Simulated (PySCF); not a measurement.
# How long does PBE0 take for C5H11N?

C5H11N (SMILES C=CCNCC) has 17 atoms, and is taken here as neutral and with spin multiplicity 1. An NMR calculation at the PBE0/pcSseg-1 level (157 basis functions) needed 60 s in PySCF, on 1 thread of an Intel Xeon at 2.5 GHz.

Neighbour distances: C–N 1.45 Å, C–C 1.32 to 1.52 Å, N–H 1.02 Å, C–H 1.08 to 1.10 Å. NMR calculations with fields on a grid, computed with PySCF 2.14.0 (with in-house routines). Settings: density fitting.
- KT2 (3-21G, 76 functions): 12 s on 1 thread of an Arm Neoverse V1; mean C shielding 142.8 ppm, mean H shielding 30.07 ppm, HOMO–LUMO gap 4.17 eV
- PBE0 (pcSseg-1, 157 functions): 60 s on 1 thread of an Intel Xeon at 2.5 GHz; mean C shielding 108.5 ppm, mean H shielding 28.68 ppm, HOMO–LUMO gap 6.57 eV

No cost ratio is given, since the runs differ in hardware and settings.

Times are wall-clock times, each measured once on a host shared with other jobs, which makes it rough. Results belong to these settings; their convergence is not shown here.
